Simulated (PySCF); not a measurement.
# Timings for C6H12BNO: PBE and PBE0

C6H12BNO (SMILES CC#CCC(C)OBN) has 21 atoms, and is taken here as neutral and with spin multiplicity 1. An NMR calculation at the PBE0/pcSseg-1 level (213 basis functions) finished in 92 s in PySCF, on 1 thread of an Arm Neoverse N1.

Neighbour distances include: C–O 1.41 Å, B–O 1.37 Å, C–C 1.21 to 1.53 Å, B–N 1.40 Å. NMR calculations, run with PySCF 2.14.0 (with in-house routines). Settings: pcSseg-1 (213 functions); density fitting. Each run used 1 thread of an Arm Neoverse N1.
- PBE: 95 s; mean C shielding 129.9 ppm, mean H shielding 28.90 ppm, HOMO–LUMO gap 5.92 eV
- PBE0 (also field gradients and fields on a grid): 92 s; mean C shielding 134.5 ppm, mean H shielding 29.03 ppm, HOMO–LUMO gap 8.13 eV

No cost ratio is given, since the runs differ in settings.

Times are wall-clock times, each measured once on a shared host, where other jobs can slow it. Results belong to these settings; their convergence is not shown here.
